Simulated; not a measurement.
# C5H12N at 2 levels of theory: results, times and hardware

C5H12N (SMILES CCC1C[NH2+]C1) has 18 atoms, and is taken here with a charge of +1 and with spin multiplicity 1. A run at the r²SCAN-D4/def2-SVP level (144 basis functions) needed 2.4 s, on 2 threads of an Intel Xeon at 2.7 GHz. Every run below took under ten seconds.

Neighbour distances: C–N 1.50 Å, C–C 1.52 to 1.54 Å, N–H 1.02 Å, C–H 1.09 Å. Single points, run with an electronic-structure code. Hardware for each run: 2 threads of an Intel Xeon at 2.7 GHz.
- r²SCAN-D4 (def2-SVP, 144 functions; no search from other starts): 2.4 s; energy −251.89930 hartree
- HF (STO-3G, 42 functions): 0.47 s; energy −247.61327 hartree

No cost ratio is given, since the runs differ in settings.

The r²SCAN-D4/def2-SVP run was launched with `dft run input.yaml --threads 2 --pin off --max-ram 5220MiB --events-out events.jsonl --progress --plain --runs-dir runs`.

Each time is the wall time of a single run on a shared host, where other jobs can slow it. The times of the program are those of a development build of December 2026. Unless noted, its times include a search for a lower state from other starts. The results hold for the settings shown, and need not be converged.
